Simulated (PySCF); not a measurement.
# What PBE and B3LYP cost for C6H5F

C6H5F (SMILES C#CC(=C)C=CF) has 12 atoms, and is taken here as neutral and with spin multiplicity 1. An NMR calculation at the B3LYP/pcSseg-1 level (144 basis functions) finished in 11 s in PySCF, on 1 thread of an Arm Neoverse V1. Every run below took under a minute.

Neighbour distances: C–F 1.33 Å, C–C 1.21 to 1.46 Å, C–H 1.07 to 1.09 Å. NMR calculations, computed with PySCF 2.14.0 (with in-house routines). Settings: pcSseg-1 (144 functions); density fitting. Hardware for each run: 1 thread of an Arm Neoverse V1.
- B97-D: 18 s; mean C shielding 65.1 ppm, mean H shielding 25.96 ppm, HOMO–LUMO gap 3.59 eV
- PBE: 18 s; mean C shielding 61.6 ppm, mean H shielding 25.70 ppm, HOMO–LUMO gap 3.56 eV
- B3LYP: 11 s; mean C shielding 59.5 ppm, mean H shielding 25.88 ppm, HOMO–LUMO gap 5.05 eV
- CAM-B3LYP: 15 s; mean C shielding 60.4 ppm, mean H shielding 25.75 ppm, HOMO–LUMO gap 7.75 eV
- mPW1PW91: 11 s; mean C shielding 63.8 ppm, mean H shielding 25.72 ppm, HOMO–LUMO gap 5.45 eV

At the same numerical settings on the same kind of machine, B3LYP took about 0.60 times as long as PBE. A ratio under one can come from fewer iterations or a quieter host.

Each time is the wall time of a single run on a host shared with other jobs, which makes it rough. Results belong to these settings; their convergence is not shown here.
